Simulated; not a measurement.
# What PBE and MP2 cost for C10H24Sn

C10H24Sn has 35 atoms, and is taken here as neutral and with spin multiplicity 1. A run at the MP2/def2-SVP level (286 basis functions) took 15 s, on 4 threads of an Arm Neoverse V1, building on an earlier run. Every run below took under a minute.

Neighbour distances: Sn–C 2.18 to 2.21 Å, C–C 1.53 Å, C–H 1.10 to 1.11 Å. Single points, computed with an electronic-structure code. Hardware for each run: 4 threads of an Arm Neoverse V1.

| Method | Basis | Energy (hartree) | Correlation energy (hartree) | HOMO–LUMO gap (eV) | Dipole (D) | Wall time | Notes |
| --- | --- | --- | --- | --- | --- | --- | --- |
| LDA | def2-TZVP (504 functions) | −605.82107 | – | 5.04 | – | 9.0 s | no search from other starts; core potential; started from an earlier run |
| PBE-D4 | def2-TZVP (504 functions) | −609.39965 | – | 5.17 | – | 14 s | no search from other starts; core potential; started from an earlier run |
| r²SCAN-D4 | def2-TZVP (504 functions) | −609.78393 | – | 5.79 | – | 26 s | no search from other starts; core potential; started from an earlier run |
| B3LYP-D4 | def2-TZVP (504 functions) | −610.09409 | – | 6.61 | – | 32 s | no search from other starts; core potential; started from an earlier run |
| PBE0-D4 | def2-TZVP (504 functions) | −609.48650 | – | 7.07 | 0.06 | 53 s | no search from other starts; core potential; started from an earlier run; also forces |
| MP2 | def2-SVP (286 functions) | −607.27646 | −1.58810 | – | – | 15 s | 14 frozen orbitals; no search from other starts; core potential; started from an earlier run |
| BCCD(T) | STO-3G (101 functions) | −6352.17955 | −0.75484 | – | – | 7.0 s | 33 frozen orbitals |

No ratio to PBE-D4/def2-TZVP is drawn for the higher levels, because of different settings or a start from an earlier run.

The MP2/def2-SVP run was launched with `dft run in.yaml --threads 4 --pin off --events-out ev --progress --plain --max-ram 6963MiB`.

Times are wall-clock times, each measured once on a shared host, where other jobs can slow it. The times of the program are those of a development build of December 2026. Unless noted, its times include a search for a lower state from other starts. Results belong to these settings; their convergence is not shown here.
